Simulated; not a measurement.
# What PBE and PBE0 cost for C3H4Cd

C3H4Cd has 8 atoms, and is taken here with a charge of −1 and with spin multiplicity 2. A run at the PBE0-D4/def2-TZVPD level (187 basis functions) took 16 s, on 4 threads of an AMD EPYC 7B13 (Zen 3), building on an earlier run. Every run below took under a minute.

Neighbour distances: Cd–C 2.05 to 2.10 Å, C–C 1.22 Å, C–H 1.08 to 1.10 Å. Single points, run with an electronic-structure code. Settings: def2-TZVPD (187 functions); unrestricted; no search from other starts; core potential; started from an earlier run. Each run used 4 threads of an AMD EPYC 7B13 (Zen 3).
- PBE-D4: 20 s; energy −284.27594 hartree
- r²SCAN-D4: 28 s; energy −284.41191 hartree
- PBE0-D4: 16 s; energy −284.27223 hartree

No ratio to PBE-D4 is drawn for r²SCAN-D4 or PBE0-D4, because of a start from an earlier run. The highest filled level lies above zero in at least one run, where the extra charge is then held only by the finite basis.

The PBE0-D4 run was launched with `dft run in.yaml --threads 4 --pin off --events-out ev --progress --plain --max-ram 3916MiB`.

Each time is the wall time of a single run on a shared host, where other jobs can slow it. The program was a development build of December 2026, and later builds may differ in speed. The results hold for the settings shown, and need not be converged.
